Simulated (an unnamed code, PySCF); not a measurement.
# How long does PBE0 take for C4H6Cl2?

C4H6Cl2 (SMILES ClC(Cl)C1CC1) has 12 atoms, and is taken here as neutral and with spin multiplicity 1. An NMR calculation at the PBE0/pcSseg-1 level (146 basis functions) finished in 35 s in PySCF, on 1 thread of an Intel Xeon at 2.5 GHz.

Neighbour distances: C–Cl 1.78 to 1.79 Å, C–C 1.49 to 1.50 Å, C–H 1.08 to 1.09 Å. Single points, computed with the unnamed code. Hardware for each run: 2 threads of an Intel Xeon Platinum 8259CL (Cascade Lake).

| Method | Basis | Energy (hartree) | Notes |
| --- | --- | --- | --- |
| r²SCAN-D4 | def2-SVP (122 functions) | −1075.85035 | no search from other starts |
| HF | STO-3G (44 functions) | −1062.23978 |  |

Another geometry was used too. Neighbour distances: C–Cl 1.78 Å, C–C 1.49 to 1.50 Å, C–H 1.08 to 1.09 Å. NMR calculation with field gradients, run with PySCF 2.14.0 (with in-house routines). Settings: pcSseg-1 (146 functions); density fitting. PBE0 took 35 s on 1 thread of an Intel Xeon at 2.5 GHz. Result: mean C shielding 151.6 ppm, mean H shielding 30.22 ppm, HOMO–LUMO gap 8.52 eV.

The r²SCAN-D4/def2-SVP run was launched with `dft run input.yaml --threads 2 --pin off --max-ram 4350MiB --events-out events.jsonl --progress --plain --runs-dir runs`.

Times are wall-clock times, each measured once on a host shared with other jobs, which makes it rough. The results hold for the settings shown, and need not be converged.
